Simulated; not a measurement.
What PBE and CCSD(T) cost for Be4Se4

Be4Se4 has 8 atoms, and is taken here as neutral and with spin multiplicity 1. A run at the CCSD(T)/def2-SVP level (164 basis functions) finished in 30 s, on 4 threads of an Arm Neoverse N1, building on an earlier run. Every run below took under a minute.

Neighbour distances: Be–Se 2.02 Å. Single points, computed with an electronic-structure code. Settings: no search from other starts; started from an earlier run. Each run used 4 threads of an Arm Neoverse N1.

Method     Basis                      Energy (hartree)  Correlation energy (hartree)  HOMO–LUMO gap (eV)  Wall time  Notes
PBE-D4     def2-TZVP (268 functions)  −9664.01824       –                             3.27                11 s       also forces
r²SCAN-D4  def2-TZVP (268 functions)  −9665.50438       –                             3.74                19 s
LC-ωPBE    def2-TZVP (268 functions)  −9664.16305       –                             9.36                13 s
PBE0-D4    def2-TZVP (268 functions)  −9664.35292       –                             4.97                25 s
ωB97M-V    def2-TZVP (268 functions)  −9665.02515       –                             8.75                46 s
MP2        def2-TZVP (268 functions)  −9659.63477       −1.31795                      –                   19 s       36 frozen orbitals
RPA@PBE    def2-TZVP (268 functions)  −9660.26340       −2.03512                      –                   21 s       36 frozen orbitals
CCSD(T)    def2-SVP (164 functions)   −9658.12109       −1.06445                      –                   30 s       36 frozen orbitals

No ratio to PBE-D4/def2-TZVP is drawn for the higher levels, since the runs differ in settings.

Another geometry was used too. Neighbour distances: Be–Se 2.03 Å. Single points, run with an electronic-structure code. Settings: def2-TZVP (268 functions); no search from other starts; started from an earlier run. Hardware for each run: 4 threads of an Arm Neoverse V2.

Method  Energy (hartree)  HOMO–LUMO gap (eV)  Wall time  Notes
PBE-D4  −9664.01821       3.25                5.5 s      also forces
HF      −9658.31721       10.24               10 s
B2PLYP  −9664.02008       –                   14 s       36 frozen orbitals

No ratio to PBE-D4 is drawn for B2PLYP, since the runs differ in settings.

The CCSD(T)/def2-SVP run was launched with:
    dft run in.yaml --threads 4 --pin off --events-out ev --progress --plain --max-ram 4787MiB

Each time is the wall time of a single run on a shared host, where other jobs can slow it. The program was a development build of December 2026, and later builds may differ in speed. The results hold for the settings shown, and need not be converged.
